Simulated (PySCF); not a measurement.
C2H3NTm: results and run times by method

C2H3NTm has 7 atoms, and is taken here with a charge of +2 and with spin multiplicity 1. A run at the ωB97X level (88 basis functions) needed 4.4 s in PySCF, on 2 threads of an Arm Neoverse V1, building on an earlier run. Every run below took under ten seconds.

Neighbour distances: Tm–N 2.37 Å, C–N 1.16 Å, C–C 1.43 Å, C–H 1.10 Å. Single points with forces, run with PySCF 2.14.0. Settings: Tm lcecp-0-SVP with ECP59, N def2-SVP, C def2-SVP, H def2-SVP (88 functions); density fitting; 13 f electrons in the core, outside the multiplicity; started from an earlier run. Each one ran with 2 threads of an Arm Neoverse V1.

Method  Energy (hartree)  HOMO–LUMO gap (eV)  Wall time
BP86    −164.62636        5.42                4.0 s
ωB97X   −164.56864        11.78               4.4 s

No cost ratio is given, because of a start from an earlier run.

The ωB97X run was launched with:
    OMP_NUM_THREADS=2 python run.py

Times are wall-clock times, each measured once on a host shared with other jobs, which makes it rough. Results belong to these settings; their convergence is not shown here.
